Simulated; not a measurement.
# The cost of calculations on Mg2TiN2

The system is a crystal of composition Mg2TiN2. A run at the r²SCAN level (5 atoms, 12×12×4 k mesh) took 11 s, on 1 thread of an Intel Xeon at 2.7 GHz. Every run below took under a minute.

Cell: 5 atoms, space group P-3m1, edges of 3.052, 3.052 and 7.589 Å, angles of 90°, 90° and 120°, 12.25 Å³ per atom. Single points with forces and stress, run with an electronic-structure code. Settings: a 12×12×4 k mesh; no spin polarisation. Hardware for each run: 1 thread of an Intel Xeon at 2.7 GHz.
- PBE (plane waves to 420 eV with PAW; also bands on a path, DOS, Bader charges, populations and fields on a grid): 54 s; no gap, pressure 0.0 GPa, largest force 0.004 eV/Å
- r²SCAN (plane waves to 500 eV with PAW): 11 s; no gap, pressure −2.6 GPa, largest force 0.108 eV/Å

No cost ratio is given, since the runs differ in settings.

The r²SCAN run was launched with `dft run input.yaml --threads 1 --pin off --max-ram 2560MiB --backend cpu --events-out ev --progress --plain --runs-dir out`.

Times are wall-clock times, each measured once on a host shared with other jobs, which makes it rough. The times of the program are those of a development build of December 2026. Results belong to these settings; their convergence is not shown here.
